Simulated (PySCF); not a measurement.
# What r²SCAN and HSE06 cost for LiICl

LiICl has 3 atoms, and is taken here with a charge of +1 and with spin multiplicity 1. A run at the HSE06/def2-TZVP level (101 basis functions) took 3.8 s in PySCF, on 1 thread of an Intel Xeon Platinum 8581C (Emerald Rapids). Every run below took under ten seconds.

Neighbour distances: I–Cl 2.40 Å, Li–Cl 2.30 Å. Single points, run with PySCF 2.14.0 (with in-house routines). Settings: def2-TZVP (101 functions); density fitting; core potential. Hardware for each run: 1 thread of an Intel Xeon Platinum 8581C (Emerald Rapids).

| Method | Energy (hartree) | HOMO–LUMO gap (eV) | Wall time |
| --- | --- | --- | --- |
| r²SCAN-D3(BJ) | −765.30947 | 2.04 | 4.6 s |
| HF | −763.42959 | 10.05 | 0.57 s |
| BHandHLYP | −765.17873 | 5.83 | 1.6 s |
| HSE06 | −765.08993 | 3.00 | 3.8 s |
| PBE0-D3(BJ) | −765.07326 | 3.80 | 1.5 s |

No ratio to r²SCAN-D3(BJ) is drawn for BHandHLYP, HSE06 or PBE0-D3(BJ), since the runs differ in settings.

Each time is the wall time of a single run on a host shared with other jobs, which makes it rough. The results hold for the settings shown, and need not be converged.
